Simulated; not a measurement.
What LDA and r²SCAN0 cost for CH3InO2

CH3InO2 has 7 atoms, and is taken here with a charge of −1 and with spin multiplicity 2. A run at the r²SCAN0/def2-mTZVP level (112 basis functions) needed 16 s, on 2 threads of an Arm Neoverse V1. Every run below took under a minute.

Neighbour distances: In–O 2.09 Å, C–O 1.34 to 1.46 Å, O–H 0.96 Å, C–H 1.10 to 1.11 Å. Single points with forces, computed with an electronic-structure code. Settings: def2-mTZVP (112 functions); unrestricted; core potential. Hardware for each run: 2 threads of an Arm Neoverse V1.

Method   Energy (hartree)  Wall time
LDA      −378.83751        5.0 s
r²SCAN0  −380.49482        16 s

No cost ratio is given, since the runs differ in settings.

The r²SCAN0 run was launched with:
    dft run in.yaml --threads 2 --pin off --events-out ev --progress --plain --max-ram 4352MiB

Each time is the wall time of a single run on a shared host, where other jobs can slow it. The times of the program are those of a development build of December 2026. Unless noted, its times include a search for a lower state from other starts. Results belong to these settings; their convergence is not shown here.
